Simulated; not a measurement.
The cost of calculations on NaLi32H31

The system is a supercell of composition NaLi32H31. A run at the HSE06 level (64 atoms, 1×1×1 shifted k mesh) finished in 8.7 s, on one NVIDIA H100 GPU and 2 threads of an AMD EPYC 7R13 (Zen 3). Every run below took under a minute.

Cell: 64 atoms, edges of 7.960 Å, angles of 90°, 7.88 Å³ per atom. Single point with forces, populations and analysis of states, run with an electronic-structure code. Settings: plane waves to 420 eV with PAW; a 1×1×1 shifted k mesh; no spin polarisation; symmetry off. HSE06 took 8.7 s on one NVIDIA H100 GPU and 2 threads of an AMD EPYC 7R13 (Zen 3). Result: largest force 0.149 eV/Å.

At one k point in this cell, the results of HSE06 may be off.

Starting cell: 64 atoms, edges of 7.960 Å, angles of 90°, 7.88 Å³ per atom. Its atoms' positions may differ from those above. Relaxation of the atoms, computed with an electronic-structure code. Further output: populations. Settings: plane waves to 420 eV with PAW; a 1×1×1 shifted k mesh; no spin polarisation; symmetry off. PBEsol took 11 s on one NVIDIA H100 GPU and 2 threads of an AMD EPYC 7R13 (Zen 3). Result: gap 1.47 eV.

The HSE06 run was launched with:
    dft run in.yaml --threads 2 --pin off --max-ram 20900MiB --runs-dir r --events-out ev --progress --plain --backend cuda --devices 0, --max-vram 18GiB

Times are wall-clock times, each measured once on a host shared with other jobs, which makes it rough. Other jobs may have used the GPU too. The times of the program are those of a development build of December 2026. Gaps lie between the cell's highest filled and lowest empty level on the k mesh. The 1×1×1 mesh is coarse, and a denser one would cost more. The results hold for the settings shown, and need not be converged.
